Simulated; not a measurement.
# Ga12O17: results and run times by method

The system is a supercell of composition Ga12O17 with a charge of −1 per cell. A run at the r²SCANh level (29 atoms, 1×1×1 shifted k mesh) took 14 s, on one NVIDIA H100 GPU and 2 threads of an AMD EPYC 7R13 (Zen 3). Every run below took under a minute.

Cell: 29 atoms, edges of 9.250, 5.877 and 6.416 Å, angles of 103.3°, 103.9° and 90°, 11.34 Å³ per atom. Single points with forces, run with an electronic-structure code. Settings: a 1×1×1 shifted k mesh; spin-polarised; total moment held. Each one ran with one NVIDIA H100 GPU and 2 threads of an AMD EPYC 7R13 (Zen 3).

| Method | Basis | Gap (eV) | Largest force (eV/Å) | Net moment (μB) | Wall time |
| --- | --- | --- | --- | --- | --- |
| PBE | PAW (an earlier set), 420 eV | 0.15 | 2.318 | 1.00 | 2.6 s |
| r²SCANh | PAW (an earlier set), 500 eV | 0.76 | 2.199 | 1.00 | 14 s |

No ratio is drawn from the two times, since the runs differ in settings. At one k point in this cell, the results of r²SCANh may be off. The forces show that the atoms are well away from equilibrium.

Each time is the wall time of a single run on a shared host, where other jobs can slow it. Other jobs may have used the GPU too. The times of the program are those of a development build of December 2026. With spin, its times can include a search for a lower state. Gaps lie between the cell's highest filled and lowest empty level on the k mesh. The 1×1×1 mesh is coarse, and a denser one would cost more. The results hold for the settings shown, and need not be converged.
